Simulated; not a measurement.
# The cost of calculations on CBF2S

CBF2S (SMILES FC(F)=B[S-]) has 5 atoms, and is taken here with a charge of −1 and with spin multiplicity 1. A run at the r²SCAN-D4/def2-SVPD level (113 basis functions) needed 1.7 s, on 2 threads of an Arm Neoverse V1.

Neighbour distances: B–S 1.67 Å, C–F 1.40 Å, B–C 1.41 Å. Single points, computed with an electronic-structure code. Each one ran with 2 threads of an Arm Neoverse V1.
- r²SCAN-D4 (def2-SVPD, 113 functions; no search from other starts): 1.7 s; energy −660.41521 hartree
- HF (STO-3G, 29 functions): 0.10 s; energy −650.86309 hartree

No ratio is drawn from the two times, since the runs differ in settings.

The r²SCAN-D4/def2-SVPD run was launched with `dft run input.yaml --threads 2 --pin off --max-ram 4350MiB --events-out events.jsonl --progress --plain --runs-dir runs`.

Times are wall-clock times, each measured once on a shared host, where other jobs can slow it. The program was a development build of December 2026, and later builds may differ in speed. Unless noted, its times include a search for a lower state from other starts. Results belong to these settings; their convergence is not shown here.
